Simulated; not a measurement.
Timings for CH2AlLiTe: PBE, CCSD(T) and more

CH2AlLiTe (SMILES [Li][Al]1[CH2][Te]1) has 6 atoms, and is taken here as neutral and with spin multiplicity 1. A run at the CCSD(T)/def2-TZVPP level (170 basis functions) took 92 s, on 2 threads of an Arm Neoverse N1. Every run below took under five minutes.

Neighbour distances include: Al–Te 2.52 Å, C–Te 2.23 Å, Al–C 1.95 Å, Li–Al 2.57 Å. Single points, run with an electronic-structure code. Settings: def2-TZVPP (170 functions); core potential. Hardware for each run: 2 threads of an Arm Neoverse N1.

Method     Energy (hartree)  Correlation energy (hartree)  HOMO–LUMO gap (eV)  Wall time  Notes
PBE-D4     −557.10292        –                             –                   3.8 s
r²SCAN-D4  −557.36509        –                             –                   8.0 s
B3LYP-D4   −557.44066        –                             –                   4.4 s
PBE0-D4    −557.15031        –                             3.32                5.5 s
ωB97M-V    −557.24068        –                             –                   18 s
CCSD(T)    −556.19398        −0.76604                      –                   92 s       10 frozen orbitals

At the same numerical settings on the same kind of machine, r²SCAN-D4 took about 2.1 times as long as PBE-D4, ωB97M-V about 4.7 times and CCSD(T) about 24 times.

The CCSD(T) run was launched with:
    dft run in.yaml --threads 2 --pin off --events-out ev --progress --plain --max-ram 4352MiB

Times are wall-clock times, each measured once on a shared host, where other jobs can slow it. The program was a development build of December 2026, and later builds may differ in speed. Unless noted, its times include a search for a lower state from other starts. The results hold for the settings shown, and need not be converged.
